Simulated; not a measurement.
# C25H30S3Si2 at 2 levels of theory: results, times and hardware

C25H30S3Si2 has 60 atoms, and is taken here with a charge of +1 and with spin multiplicity 2. A run at the PBE0-D4/def2-SVP level (590 basis functions) finished in 18 s, on one NVIDIA H100 GPU and 2 threads of an AMD EPYC 7R13 (Zen 3).

Neighbour distances: C–S 1.74 to 1.75 Å, Si–C 1.84 to 1.88 Å, C–C 1.23 to 1.50 Å, C–H 1.09 to 1.10 Å. Single points, run with an electronic-structure code. Settings: def2-SVP (590 functions); unrestricted; no search from other starts; density fitting. Each run used one NVIDIA H100 GPU and 2 threads of an AMD EPYC 7R13 (Zen 3).

| Method | Energy (hartree) | Wall time | Notes |
| --- | --- | --- | --- |
| PBE-D4 | −2740.79874 | 11 s | started from an earlier run |
| PBE0-D4 | −2741.05156 | 18 s |  |

No ratio is drawn from the two times, since the runs differ in settings.

The PBE0-D4 run was launched with `dft run in.yaml --threads 2 --pin off --events-out ev --progress --plain --max-ram 32768MiB --backend cuda --devices 0, --max-vram 18GiB`.

Each time is the wall time of a single run on a shared host, where other jobs can slow it. Other jobs may have used the GPU too. The program was a development build of December 2026, and later builds may differ in speed. The results hold for the settings shown, and need not be converged.
